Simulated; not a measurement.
# Timings for CGe5: PBE, PBE0 and more

CGe5 has 6 atoms, and is taken here as neutral and with spin multiplicity 3, which need not be its ground state. A run at the PBE0-D4/def2-TZVP level (271 basis functions) finished in 41 s, on 4 threads of an Intel Xeon 6975P-C (Granite Rapids). Every run below took under a minute.

Neighbour distances: Ge–Ge 2.61 to 2.74 Å, Ge–C 2.00 to 2.43 Å. Single points, computed with an electronic-structure code. Settings: def2-TZVP (271 functions); unrestricted; no search from other starts. Hardware for each run: 4 threads of an Intel Xeon 6975P-C (Granite Rapids).
- PBE-D4 (started from an earlier run): 14 s; energy −10421.52983 hartree
- r²SCAN-D4 (started from an earlier run): 35 s; energy −10423.04328 hartree
- PBE0-D4: 41 s; energy −10421.76755 hartree

No ratio to PBE-D4 is drawn for r²SCAN-D4 or PBE0-D4, because of different settings or a start from an earlier run.

The PBE0-D4 run was launched with `dft run in.yaml --threads 4 --pin off --events-out ev --progress --plain --max-ram 4787MiB`.

Times are wall-clock times, each measured once on a host shared with other jobs, which makes it rough. The program was a development build of December 2026, and later builds may differ in speed. Results belong to these settings; their convergence is not shown here.
